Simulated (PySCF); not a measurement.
# What KT2 and PBE0 cost for C5H4F2O3

C5H4F2O3 (SMILES FC(F)OC1=COC=CO1) has 14 atoms, and is taken here as neutral and with spin multiplicity 1. A TDDFT calculation at the PBE0/def2-SVPD level (247 basis functions) needed 38 s in PySCF, on 1 thread of an Intel Xeon 6975P-C (Granite Rapids). Every run below took under a minute.

Neighbour distances: C–F 1.34 to 1.36 Å, C–O 1.36 to 1.40 Å, C–C 1.32 to 1.33 Å, C–H 1.07 to 1.10 Å. TDDFT calculation with polarisability and fields on a grid, run with PySCF 2.14.0 (with in-house routines). Settings: def2-SVPD (247 functions); density fitting. PBE0 (6 singlets and 2 triplets) took 38 s on 1 thread of an Intel Xeon 6975P-C (Granite Rapids). Result: lowest singlet excitation 4.28 eV, HOMO–LUMO gap 5.63 eV.

Neighbour distances: C–F 1.34 to 1.36 Å, C–O 1.36 to 1.40 Å, C–C 1.32 to 1.33 Å, C–H 1.07 to 1.10 Å. NMR calculation, run with PySCF 2.14.0 (with in-house routines). Settings: 6-311G** (204 functions); density fitting. KT2 took 40 s on 1 thread of an Arm Neoverse V2. Result: mean C shielding 67.3 ppm, mean H shielding 26.12 ppm, HOMO–LUMO gap 3.49 eV.

Each time is the wall time of a single run on a host shared with other jobs, which makes it rough. Results belong to these settings; their convergence is not shown here.
